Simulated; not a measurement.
# How long does r²SCAN take for SiHSF?

SiHSF (SMILES F.[Si-]#[S+]) has 4 atoms, and is taken here as neutral and with spin multiplicity 1. A run at the r²SCAN-D4/def2-SVP level (55 basis functions) needed 0.67 s, on 2 threads of an Arm Neoverse V2. Every run below took under ten seconds.

Neighbour distances: Si–S 2.01 Å, F–H 0.95 Å. No bond of normal length joins HF and SiS, which come within 2.12 Å. Single points, run with an electronic-structure code. Hardware for each run: 2 threads of an Arm Neoverse V2.
- r²SCAN-D4 (def2-SVP, 55 functions; no search from other starts): 0.67 s; energy −787.73707 hartree
- HF (STO-3G, 24 functions): 0.08 s; energy −777.30858 hartree

No ratio is drawn from the two times, since the runs differ in settings.

The r²SCAN-D4/def2-SVP run was launched with `dft run input.yaml --threads 2 --pin off --max-ram 4350MiB --events-out events.jsonl --progress --plain --runs-dir runs`.

Each time is the wall time of a single run on a host shared with other jobs, which makes it rough. The program was a development build of December 2026, and later builds may differ in speed. Unless noted, its times include a search for a lower state from other starts. The results hold for the settings shown, and need not be converged.
